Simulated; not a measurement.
# The cost of calculations on C6H14MoO4

C6H14MoO4 has 25 atoms, and is taken here with a charge of −1 and with spin multiplicity 2. A run at the PBE0-D4/def2-TZVP level (434 basis functions) took 50 s, on 4 threads of an Arm Neoverse V2. Every run below took under five minutes.

Neighbour distances: Mo–O 1.71 to 1.87 Å, C–O 1.44 Å, C–C 1.53 Å, C–H 1.11 Å. Single points, run with an electronic-structure code. Settings: def2-TZVP (434 functions); unrestricted; no search from other starts; core potential. Each one ran with 4 threads of an Arm Neoverse V2.

| Method | Energy (hartree) | Wall time | Notes |
| --- | --- | --- | --- |
| PBE-D4 | −606.00809 | 21 s | started from an earlier run |
| B97M-V | −606.50306 | 83 s | started from an earlier run |
| PBE0-D4 | −605.96994 | 50 s |  |

No ratio to PBE-D4 is drawn for B97M-V or PBE0-D4, because of different settings or a start from an earlier run. The highest filled level lies above zero in at least one run, where the extra charge is then held only by the finite basis.

The PBE0-D4 run was launched with `dft run in.yaml --threads 4 --pin off --events-out ev --progress --plain --max-ram 6963MiB`.

Times are wall-clock times, each measured once on a shared host, where other jobs can slow it. The program was a development build of December 2026, and later builds may differ in speed. The results hold for the settings shown, and need not be converged.
